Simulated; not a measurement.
# Timings for LiAlGeSiH2: HF and r²SCAN

LiAlGeSiH2 (SMILES [AlH2][Si]1=[Ge+][Li-]1) has 6 atoms, and is taken here as neutral and with spin multiplicity 1. A run at the r²SCAN-D4/def2-SVP level (87 basis functions) needed 1.6 s, on 2 threads of an Arm Neoverse V1. Every run below took under ten seconds.

Neighbour distances include: Ge–Si 2.21 Å, Li–Ge 2.46 Å, Al–Si 2.38 Å, Li–Si 2.72 Å. Single points, computed with an electronic-structure code. Hardware for each run: 2 threads of an Arm Neoverse V1.
- r²SCAN-D4 (def2-SVP, 87 functions; no search from other starts): 1.6 s; energy −2617.11836 hartree
- HF (STO-3G, 43 functions): 0.34 s; energy −2584.79439 hartree

No ratio is drawn from the two times, since the runs differ in settings.

The r²SCAN-D4/def2-SVP run was launched with `dft run input.yaml --threads 2 --pin off --max-ram 4350MiB --events-out events.jsonl --progress --plain --runs-dir runs`.

Times are wall-clock times, each measured once on a host shared with other jobs, which makes it rough. The program was a development build of December 2026, and later builds may differ in speed. Unless noted, its times include a search for a lower state from other starts. Results belong to these settings; their convergence is not shown here.
